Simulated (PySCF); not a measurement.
# How long does PBE0 take for C6H13FGe?

C6H13FGe (SMILES CC(C)[CH]1[GeH2][CH2]C1F) has 21 atoms, and is taken here as neutral and with spin multiplicity 1. An NMR calculation at the PBE0/pcSseg-1 level (225 basis functions) finished in 1.9 min in PySCF, on 1 thread of an Intel Xeon at 2.5 GHz. Every run below took under five minutes.

Neighbour distances include: Ge–C 1.98 to 1.99 Å, C–F 1.39 Å, C–C 1.52 to 1.54 Å, Ge–H 1.54 Å. NMR calculations, computed with PySCF 2.14.0 (with in-house routines). Settings: pcSseg-1 (225 functions); density fitting. Hardware for each run: 1 thread of an Intel Xeon at 2.5 GHz.

| Method | Mean C shielding (ppm) | Mean H shielding (ppm) | HOMO–LUMO gap (eV) | Wall time | Notes |
| --- | --- | --- | --- | --- | --- |
| B97-2 | 143.1 | 29.30 | 7.84 | 1.9 min |  |
| PBE0 | 144.0 | 29.13 | 8.09 | 1.9 min | continuum solvent, water |

No ratio is drawn from the two times, since the runs differ in settings.

Each time is the wall time of a single run on a shared host, where other jobs can slow it. The results hold for the settings shown, and need not be converged.
